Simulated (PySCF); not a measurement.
# The cost of calculations on C7H9FO

C7H9FO (SMILES C=C(C=CC=CF)OC) has 18 atoms, and is taken here as neutral and with spin multiplicity 1. An NMR calculation at the PBE0/def2-SVPD level (258 basis functions) took 36 s in PySCF, on 1 thread of an Arm Neoverse V2. Every run below took under a minute.

Neighbour distances: C–F 1.35 Å, C–O 1.36 to 1.41 Å, C–C 1.33 to 1.46 Å, C–H 1.07 to 1.09 Å. NMR calculations, computed with PySCF 2.14.0 (with in-house routines). Settings: density fitting. Hardware for each run: 1 thread of an Arm Neoverse V2.

| Method | Basis | Mean C shielding (ppm) | Mean H shielding (ppm) | HOMO–LUMO gap (eV) | Wall time | Notes |
| --- | --- | --- | --- | --- | --- | --- |
| HCTH407 | pcSseg-1 (198 functions) | 66.3 | 26.56 | 3.12 | 42 s |  |
| B97-2 | def2-SVPD (258 functions) | 80.7 | 26.56 | 4.56 | 33 s | continuum solvent, water; also field gradients and a triplet excitation |
| PBE0 | def2-SVPD (258 functions) | 79.8 | 26.61 | 4.83 | 36 s |  |

No ratio to HCTH407/pcSseg-1 is drawn for B97-2/def2-SVPD or PBE0/def2-SVPD, since the runs differ in settings.

Times are wall-clock times, each measured once on a shared host, where other jobs can slow it. Results belong to these settings; their convergence is not shown here.
